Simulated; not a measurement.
# What PBE and HSE06 cost for Ga3Al5N8

The system is a periodic cell of composition Ga3Al5N8. A run at the HSE06 level (64 atoms, 1×1×1 shifted k mesh) needed 17 s, on one NVIDIA GB300 GPU and 8 threads of an Arm Neoverse V2.

Cell: 64 atoms, space group P1, edges of 8.842, 8.842 and 8.701 Å, angles of 90°, 10.63 Å³ per atom. Single points with forces, populations and analysis of states, run with an electronic-structure code. Settings: plane waves to 420 eV with PAW; a 1×1×1 shifted k mesh; no spin polarisation; symmetry off. Each one ran with one NVIDIA GB300 GPU and 8 threads of an Arm Neoverse V2.

| Method | Gap (eV) | Largest force (eV/Å) | Wall time |
| --- | --- | --- | --- |
| PBE | 3.66 | 6.083 | 3.4 s |
| HSE06 | 4.86 | 6.261 | 17 s |

No cost ratio is given, because of a GPU on a shared host. From PBE to HSE06 the gap goes from 3.66 to 4.86 eV. The forces show that the atoms are well away from equilibrium.

The HSE06 run was launched with `dft run in.yaml --threads 8 --pin off --max-ram 118750MiB --runs-dir r --events-out ev --progress --plain --backend cuda --devices 0,`.

Each time is the wall time of a single run on a host shared with other jobs, which makes it rough. Other jobs may have used the GPU too. The program was a development build of December 2026, and later builds may differ in speed. Gaps are read on the k mesh, which can miss the band edges. The 1×1×1 mesh is coarse, and a denser one would cost more. The results hold for the settings shown, and need not be converged.
